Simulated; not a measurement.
What PBE and HSE06 cost for Mo23Se48

The system is a supercell of composition Mo23Se48 with a charge of −1 per cell. A run at the HSE06 level (71 atoms, 1×1×1 shifted k mesh) finished in 3.0 min, on one NVIDIA H100 GPU and 4 threads of an AMD EPYC 7R13 (Zen 3), building on an earlier run. Every run below took under five minutes.

Cell: 71 atoms, edges of 11.252, 11.252 and 12.743 Å, angles of 90°, 90° and 120°, 19.68 Å³ per atom. Single points with forces, computed with an electronic-structure code. Settings: spin-polarised; total moment held. Hardware for each run: one NVIDIA H100 GPU and 4 threads of an AMD EPYC 7R13 (Zen 3).

Method  Basis                         k mesh         Gap (eV)  Largest force (eV/Å)  Net moment (μB)  Wall time  Notes
PBE     PAW (an earlier set), 420 eV  2×2×2 shifted  0.11      0.138                 3.00             44 s       started from an earlier run; also populations, field gradients and analysis of states
r²SCAN  PAW (an earlier set), 500 eV  1×1×1 shifted  0.37      0.308                 3.00             16 s
HSE06   PAW (an earlier set), 420 eV  1×1×1 shifted  –         0.600                 –                3.0 min    started from an earlier run; also populations, field gradients and analysis of states

No ratio to PBE is drawn for r²SCAN or HSE06, since the runs differ in settings. At one k point in this cell, the results of HSE06 may be off.

Each time is the wall time of a single run on a shared host, where other jobs can slow it. Other jobs may have used the GPU too. The program was a development build of December 2026, and later builds may differ in speed. With spin, its times can include a search for a lower state. Gaps lie between the cell's highest filled and lowest empty level on the k mesh. Results belong to these settings; their convergence is not shown here.
